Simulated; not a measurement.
# C2H3F3: results and run times by method

C2H3F3 has 8 atoms, and is taken here with a charge of +1 and with spin multiplicity 2. A run at the MP2/def2-QZVPP level (370 basis functions) took 11 s, on 4 threads of an Intel Xeon Platinum 8488C (Sapphire Rapids). Every run below took under five minutes.

Neighbour distances: C–F 1.27 Å, C–H 1.09 Å. No bond of normal length joins CH3 and CF3, which come within 1.95 Å. Single points, computed with an electronic-structure code. Settings: unrestricted. Each one ran with 4 threads of an Intel Xeon Platinum 8488C (Sapphire Rapids).

| Method | Basis | Energy (hartree) | Correlation energy (hartree) | Wall time | Notes |
| --- | --- | --- | --- | --- | --- |
| LDA | def2-TZVPP | −374.66469 | – | 0.87 s |  |
| PBE-D4 | def2-TZVPP | −376.91286 | – | 1.4 s |  |
| r²SCAN-D4 | def2-TZVPP | −377.12731 | – | 2.5 s |  |
| B3LYP-D4 | def2-TZVPP | −377.29093 | – | 2.0 s |  |
| PBE0-D4 | def2-SVP (85 functions) | −376.45704 | – | 0.96 s |  |
| ωB97M-V | def2-TZVPP | −377.17554 | – | 4.5 s |  |
| B2PLYP | def2-TZVPP | −377.05338 | – | 2.8 s | 5 frozen orbitals |
| MP2 | def2-QZVPP (370 functions) | −376.71311 | −1.12991 | 11 s | 5 frozen orbitals |
| CCSD(T) | def2-TZVPP | −376.66206 | −1.09596 | 2.3 min | 5 frozen orbitals |

No ratio to PBE-D4/def2-TZVPP is drawn for the higher levels, because of different settings or searches for a lower state.

The MP2/def2-QZVPP run was launched with `dft run input.yaml --threads 4 --pin off --max-ram 10240MiB --backend cpu --events-out ev --progress --plain --runs-dir out`.

Each time is the wall time of a single run on a host shared with other jobs, which makes it rough. The program was a development build of December 2026, and later builds may differ in speed. Unless noted, its times include a search for a lower state from other starts. The results hold for the settings shown, and need not be converged.
